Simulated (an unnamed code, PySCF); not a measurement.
# Timings for InSi2NH8: BLYP, CCSD(T) and more

InSi2NH8 (SMILES [SiH3][N]([SiH3])[InH2]) has 12 atoms, and is taken here as neutral and with spin multiplicity 1. A run at the CCSD(T)/def2-TZVPP level (277 basis functions) took 4.7 min in the unnamed code, on 4 threads of an Arm Neoverse V1.

Neighbour distances: In–N 2.06 Å, Si–N 1.73 Å, In–H 1.71 Å, Si–H 1.49 Å. Single points, computed with the unnamed code. Settings: core potential. Hardware for each run: 4 threads of an Arm Neoverse V1.

| Method | Basis | Energy (hartree) | Correlation energy (hartree) | HOMO–LUMO gap (eV) | Dipole (D) | Wall time | Notes |
| --- | --- | --- | --- | --- | --- | --- | --- |
| BLYP-D4 | def2-TZVPP (277 functions) | −828.68287 | – | 3.72 | – | 3.1 s |  |
| revPBE-D4 | def2-TZVPP (277 functions) | −828.67708 | – | 3.86 | – | 2.8 s |  |
| B97M-V | def2-TZVPP (277 functions) | −828.59712 | – | 4.15 | – | 13 s |  |
| r²SCAN-D4 | def2-TZVPP (277 functions) | −828.73253 | – | 4.33 | 1.80 | 6.5 s | also forces |
| HSE06-D4 | def2-TZVPP (277 functions) | −828.41749 | – | 4.96 | – | 5.0 s |  |
| PBE0-D4 | def2-TZVPP (277 functions) | −828.43646 | – | 5.72 | – | 4.6 s |  |
| r²SCAN0-D4 | def2-TZVPP (277 functions) | −828.68596 | – | 6.06 | – | 7.5 s |  |
| B2PLYP | def2-TZVPP (277 functions) | −828.24085 | – | – | – | 8.5 s | 15 frozen orbitals |
| MP2 | def2-QZVPP (519 functions) | −827.26897 | −0.98689 | – | – | 30 s | 15 frozen orbitals |
| RPA@PBE | def2-TZVPP (277 functions) | −827.48177 | −1.29579 | – | – | 8.0 s | 15 frozen orbitals |
| CCSD(T) | def2-TZVPP (277 functions) | −827.09858 | −0.83981 | – | – | 4.7 min | 15 frozen orbitals |

On like hardware and at like settings, B2PLYP/def2-TZVPP took about 2.7 times as long as BLYP-D4/def2-TZVPP, RPA@PBE/def2-TZVPP about 2.6 times and CCSD(T)/def2-TZVPP about 90 times. No ratio to BLYP-D4/def2-TZVPP is drawn for r²SCAN-D4/def2-TZVPP or MP2/def2-QZVPP, since the runs differ in settings.

Another geometry was used too. Neighbour distances: In–N 2.06 Å, Si–N 1.73 Å, In–H 1.72 Å, Si–H 1.47 to 1.48 Å. Single points, run with PySCF 2.14.0. Settings: core potential. Each one ran with 1 thread of an Intel Xeon at 2.7 GHz.

| Method | Basis | Energy (hartree) | Correlation energy (hartree) | HOMO–LUMO gap (eV) | Dipole (D) | Notes |
| --- | --- | --- | --- | --- | --- | --- |
| r²SCAN | def2-SVPD (164 functions) | −828.44695 | – | 4.34 | 0.96 | also forces |
| HF | def2-SVP (116 functions) | −825.97038 | – | 11.31 | 1.17 | also forces |
| PBE0 | def2-SVPD (164 functions) | −828.14571 | – | 5.75 | 1.01 | also forces |
| CCSD | def2-SVP (116 functions) | −826.50106 | −0.53068 | – | – | 15 frozen orbitals |

The CCSD(T)/def2-TZVPP run was launched with `dft run in.yaml --threads 4 --pin off --events-out ev --progress --plain --max-ram 10444MiB`.

Each time is the wall time of a single run on a shared host, where other jobs can slow it. The times of the unnamed code are those of a development build of December 2026. Unless noted, its times include a search for a lower state from other starts. Results belong to these settings; their convergence is not shown here.
